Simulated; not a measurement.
# Timings for MgGa: PBE, CCSD(T) and more

MgGa has 2 atoms, and is taken here as neutral and with spin multiplicity 4, which need not be its ground state. A run at the CCSD(T)/def2-QZVPP level (152 basis functions) took 6.6 min, on 1 thread of an Arm Neoverse V2. Every run below took under ten minutes.

No bond of normal length joins Ga and Mg, which come within 3.41 Å. Single points, computed with an electronic-structure code. Settings: def2-QZVPP (152 functions). Each one ran with 1 thread of an Arm Neoverse V2.

| Method | Energy (hartree) | Correlation energy (hartree) | Wall time | Notes |
| --- | --- | --- | --- | --- |
| BLYP | −2124.95984 | – | 22 s | unrestricted |
| PBE | −2124.46485 | – | 18 s | unrestricted |
| B97M-V | −2124.44933 | – | 77 s | unrestricted |
| r²SCAN | −2124.83766 | – | 63 s | unrestricted |
| HF | −2122.83608 | – | 49 s | unrestricted |
| B3LYP | −2124.94409 | – | 55 s | unrestricted |
| PBE0 | −2124.51540 | – | 31 s | unrestricted |
| ωB97M-V | −2124.74061 | – | 87 s | unrestricted |
| B2PLYP | −2124.33866 | – | 60 s | 19 frozen orbitals; unrestricted |
| CCSD(T) | −2122.90632 | −0.07375 | 6.6 min | 19 frozen orbitals; restricted open-shell |

No ratio to PBE is drawn for the higher levels, because of different settings or searches for a lower state.

The CCSD(T) run was launched with `dft run in.yaml --threads 1 --pin off --events-out ev --progress --plain --max-ram 2393MiB`.

Each time is the wall time of a single run on a shared host, where other jobs can slow it. The times of the program are those of a development build of December 2026. Unless noted, its times include a search for a lower state from other starts. The results hold for the settings shown, and need not be converged.
